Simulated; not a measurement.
# Timings for B2SiHOF: HF and r²SCAN

B2SiHOF has 6 atoms, and is taken here as neutral and with spin multiplicity 1. A run at the r²SCAN-D4/def2-SVP level (79 basis functions) finished in 1.4 s, on 1 thread of an Intel Xeon 6975P-C (Granite Rapids).

Neighbour distances include: Si–F 1.61 Å, Si–O 1.69 Å, B–Si 1.82 to 2.36 Å, B–O 1.42 Å. Single points, computed with an electronic-structure code. Each one ran with 1 thread of an Intel Xeon 6975P-C (Granite Rapids).
- r²SCAN-D4 (def2-SVP, 79 functions; no search from other starts): 1.4 s; energy −514.38633 hartree, HOMO–LUMO gap 1.54 eV
- HF (STO-3G, 30 functions): 0.14 s; energy −506.63579 hartree

No cost ratio is given, since the runs differ in settings.

The r²SCAN-D4/def2-SVP run was launched with `dft run input.yaml --threads 1 --pin off --max-ram 2610MiB --events-out events.jsonl --progress --plain --runs-dir runs`.

Times are wall-clock times, each measured once on a host shared with other jobs, which makes it rough. The program was a development build of December 2026, and later builds may differ in speed. Unless noted, its times include a search for a lower state from other starts. Results belong to these settings; their convergence is not shown here.
